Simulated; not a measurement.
# C5H6N2O2: results and run times by method

C5H6N2O2 (SMILES COc1c[nH]c(C=O)n1) has 15 atoms, and is taken here as neutral and with spin multiplicity 1. A run at the CCSD(T)/def2-SVP level (156 basis functions) took 4.3 min, on 2 threads of an AMD EPYC (Zen 3).

Neighbour distances include: C–O 1.23 to 1.43 Å, C–N 1.35 to 1.37 Å, C–C 1.41 to 1.46 Å, N–H 1.02 Å. Single points, run with an electronic-structure code. Each one ran with 2 threads of an AMD EPYC (Zen 3).

| Method | Basis | Energy (hartree) | Correlation energy (hartree) | Wall time | Notes |
| --- | --- | --- | --- | --- | --- |
| MP2 | def2-TZVPP (363 functions) | −453.26676 | −1.66707 | 56 s | 9 frozen orbitals |
| CCSD(T) | def2-SVP (156 functions) | −452.52125 | −1.44029 | 4.3 min | 9 frozen orbitals |

No cost ratio is given, since the runs differ in settings.

Another geometry was used too. Neighbour distances include: C–O 1.20 to 1.42 Å, C–N 1.33 to 1.37 Å, C–C 1.39 to 1.45 Å, N–H 1.01 Å. Single point, computed with an electronic-structure code. Settings: def2-SVP (156 functions); no search from other starts. r²SCAN-D4 took 7.8 s on 2 threads of an AMD EPYC (Zen 3). Result: energy −453.49239 hartree, HOMO–LUMO gap 3.20 eV.

The CCSD(T)/def2-SVP run was launched with `dft run input.yaml --threads 2 --pin off --max-ram 5220MiB --events-out events.jsonl --progress --plain --runs-dir runs`.

Each time is the wall time of a single run on a shared host, where other jobs can slow it. The program was a development build of December 2026, and later builds may differ in speed. Unless noted, its times include a search for a lower state from other starts. The results hold for the settings shown, and need not be converged.
